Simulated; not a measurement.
# Cs2U2S3O16: results and run times by method

The system is a periodic cell of composition Cs2U2S3O16. A run at the r²SCAN level (46 atoms, 3×3×3 k mesh) needed 11 min, on 1 thread of an Intel Xeon Platinum 8488C (Sapphire Rapids).

Starting cell: 46 atoms, space group P-42_1m, edges of 9.617, 9.617 and 8.105 Å, angles of 90°, 16.30 Å³ per atom. Relaxation of the atoms, run with an electronic-structure code. Further output: populations, fields on a grid and field gradients. Settings: plane waves to 420 eV with PAW; a 3×3×3 k mesh; no spin polarisation. PBE took 12 min on 1 thread of an Intel Xeon Platinum 8488C (Sapphire Rapids). Result: gap 2.22 eV.

Cell: 46 atoms, space group P-42_1m, edges of 9.617, 9.617 and 8.105 Å, angles of 90°, 16.30 Å³ per atom. Single point with forces, stress, populations and field gradients, computed with an electronic-structure code. Settings: plane waves to 500 eV with PAW; a 3×3×3 k mesh; no spin polarisation. r²SCAN took 11 min on 1 thread of an Intel Xeon Platinum 8488C (Sapphire Rapids). Result: gap 2.51 eV, pressure −2.0 GPa, largest force 0.816 eV/Å.

The forces show that the atoms are well away from equilibrium.

The r²SCAN run was launched with `dft run input.yaml --threads 1 --pin off --max-ram 3072MiB --backend cpu --events-out ev --progress --plain --runs-dir out`.

Times are wall-clock times, each measured once on a host shared with other jobs, which makes it rough. The times of the program are those of a development build of December 2026. Gaps are read on the k mesh, which can miss the band edges. Results belong to these settings; their convergence is not shown here.
